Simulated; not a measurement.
# Timings for Cd4S4: PBE, RPA@PBE and more

Cd4S4 has 8 atoms, and is taken here with a charge of −1 and with spin multiplicity 2. A run at the RPA@PBE/def2-SVPD level (244 basis functions) took 36 s, on 4 threads of an Arm Neoverse V1, building on an earlier run.

Neighbour distances: Cd–Cd 2.88 to 3.21 Å, Cd–S 2.32 to 2.83 Å, S–S 2.09 to 2.17 Å. No bond of normal length joins Cd3S4 and Cd, which come within 3.15 Å. Single points, computed with an electronic-structure code. Settings: unrestricted; no search from other starts. Hardware for each run: 4 threads of an Arm Neoverse V1.

| Method | Basis | Energy (hartree) | Correlation energy (hartree) | Wall time | Notes |
| --- | --- | --- | --- | --- | --- |
| PBE-D4 | def2-SVPD (244 functions) | −2262.80329 | – | 16 s | core potential; started from an earlier run |
| r²SCAN | def2-TZVPP (392 functions) | −2264.25583 | – | 54 s | core potential |
| HF | STO-3G (144 functions) | −23219.03023 | – | 18 s |  |
| HSE06-D4 | def2-TZVPD (344 functions) | −2263.53419 | – | 44 s | core potential; started from an earlier run |
| PBE0-D4 | def2-SVPD (244 functions) | −2262.87539 | – | 27 s | core potential; started from an earlier run |
| MP2 | def2-SVPD (244 functions) | −2259.24892 | −2.10949 | 38 s | 20 frozen orbitals; core potential; started from an earlier run |
| RPA@PBE | def2-SVPD (244 functions) | −2259.95462 | −2.95767 | 36 s | 20 frozen orbitals; core potential; started from an earlier run |

No ratio to PBE-D4/def2-SVPD is drawn for the higher levels, because of different settings or a start from an earlier run. The highest filled level lies above zero in at least one run, where the extra charge is then held only by the finite basis.

The RPA@PBE/def2-SVPD run was launched with `dft run in.yaml --threads 4 --pin off --events-out ev --progress --plain --max-ram 6963MiB`.

Times are wall-clock times, each measured once on a host shared with other jobs, which makes it rough. The times of the program are those of a development build of December 2026. Results belong to these settings; their convergence is not shown here.
